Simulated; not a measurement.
# The cost of calculations on C5H11AlO

C5H11AlO (SMILES C[O][Al]1[CH2]CC[CH2]1) has 18 atoms, and is taken here as neutral and with spin multiplicity 1. A run at the CCSD(T)/def2-SVP level (157 basis functions) finished in 42 s, on 4 threads of an Arm Neoverse V1. Every run below took under a minute.

Neighbour distances include: Al–O 1.68 Å, Al–C 1.97 Å, C–O 1.38 Å, C–C 1.55 Å. Single points, run with an electronic-structure code. Each one ran with 4 threads of an Arm Neoverse V1.
- PBE0 (def2-SVPD, 235 functions; also forces): 7.5 s; energy −514.15398 hartree, HOMO–LUMO gap 6.51 eV, dipole 0.72 D
- MP2 (def2-TZVPP, 382 functions; 11 frozen orbitals): 11 s; energy −513.85111 hartree, correlation energy −1.17575 hartree
- CCSD(T) (def2-SVP, 157 functions; 11 frozen orbitals): 42 s; energy −513.34371 hartree, correlation energy −1.05571 hartree

No ratio to PBE0/def2-SVPD is drawn for MP2/def2-TZVPP or CCSD(T)/def2-SVP, since the runs differ in settings.

Another geometry was used too. Neighbour distances include: Al–O 1.64 Å, Al–C 2.01 Å, C–O 1.40 Å, C–C 1.53 to 1.54 Å. Single point, computed with an electronic-structure code. Settings: def2-SVP (157 functions); no search from other starts. r²SCAN-D4 took 2.6 s on 4 threads of an Arm Neoverse V1. Result: energy −514.37828 hartree.

The CCSD(T)/def2-SVP run was launched with `dft run input.yaml --threads 4 --pin off --max-ram 7830MiB --events-out events.jsonl --progress --plain --runs-dir runs`.

Times are wall-clock times, each measured once on a shared host, where other jobs can slow it. The program was a development build of December 2026, and later builds may differ in speed. Unless noted, its times include a search for a lower state from other starts. The results hold for the settings shown, and need not be converged.
